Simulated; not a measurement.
# What PBE and HSE06 cost for In3P2N

The system is a crystal of composition In3P2N. A run at the HSE06 level (6 atoms, 6×6×6 k mesh) finished in 7.5 min, on 4 threads of an Arm Neoverse V2. Every run below took under ten minutes.

Cell: 6 atoms, space group I-4m2, edges of 8.775 Å, angles of 153.8°, 153.8° and 37.4°, 21.93 Å³ per atom. Single points with forces, stress and bands on a path, run with an electronic-structure code. Settings: no spin polarisation. Each one ran with 4 threads of an Arm Neoverse V2.
- PBE (plane waves to 420 eV with PAW; 10×10×10 mesh): 18 s; no gap, pressure 2.2 GPa, largest force 0.037 eV/Å
- r²SCAN (plane waves to 500 eV with PAW; 10×10×10 mesh): 28 s; no gap, pressure 0.0 GPa, largest force 0.006 eV/Å
- HSE06 (plane waves to 420 eV with PAW; 6×6×6 mesh): 7.5 min; gap 0.27 eV, pressure −0.5 GPa, largest force 0.010 eV/Å

No ratio to PBE is drawn for r²SCAN or HSE06, since the runs differ in settings.

Starting cell: 6 atoms, space group I-4m2, edges of 8.881 Å, angles of 153.9°, 153.9° and 37.2°, 22.56 Å³ per atom. Relaxation of cell and atoms, computed with an electronic-structure code. Settings: plane waves to 500 eV with PAW; an 8×8×8 k mesh; no spin polarisation. r²SCAN took 52 s on 4 threads of an Arm Neoverse V2. Result: relaxed volume 21.93 Å³/atom, no gap.

The HSE06 run was launched with `dft run input.yaml --threads 4 --pin off --max-ram 6451MiB --backend cpu --events-out ev --progress --plain --runs-dir out`.

Each time is the wall time of a single run on a host shared with other jobs, which makes it rough. The times of the program are those of a development build of December 2026. Gaps are read on the k mesh, which can miss the band edges. Results belong to these settings; their convergence is not shown here.
